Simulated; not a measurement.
# C4H6N2O: results and run times by method

C4H6N2O (SMILES COc1c[nH]cn1) has 13 atoms, and is taken here as neutral and with spin multiplicity 1. A run at the CCSD(T)/def2-SVP level (128 basis functions) took 35 s, on 2 threads of an Intel Xeon at 2.7 GHz. Every run below took under a minute.

Neighbour distances include: C–O 1.34 to 1.42 Å, C–N 1.32 to 1.38 Å, C–C 1.39 Å, N–H 1.01 Å. Single points, computed with an electronic-structure code. Hardware for each run: 2 threads of an Intel Xeon at 2.7 GHz.

| Method | Basis | Energy (hartree) | Correlation energy (hartree) | Wall time | Notes |
| --- | --- | --- | --- | --- | --- |
| MP2 | def2-TZVPP (301 functions) | −340.11373 | −1.28374 | 14 s | 7 frozen orbitals |
| CCSD(T) | def2-SVP (128 functions) | −339.56208 | −1.11850 | 35 s | 7 frozen orbitals |

No ratio is drawn from the two times, since the runs differ in settings.

Another geometry was used too. Neighbour distances include: C–O 1.35 to 1.41 Å, C–N 1.31 to 1.37 Å, C–C 1.37 Å, N–H 1.01 Å. Single point, computed with an electronic-structure code. Settings: def2-SVP (128 functions); no search from other starts. r²SCAN-D4 took 2.3 s on 2 threads of an Intel Xeon at 2.7 GHz. Result: energy −340.30600 hartree, HOMO–LUMO gap 4.93 eV.

The CCSD(T)/def2-SVP run was launched with `dft run input.yaml --threads 2 --pin off --max-ram 5220MiB --events-out events.jsonl --progress --plain --runs-dir runs`.

Each time is the wall time of a single run on a host shared with other jobs, which makes it rough. The times of the program are those of a development build of December 2026. Unless noted, its times include a search for a lower state from other starts. The results hold for the settings shown, and need not be converged.
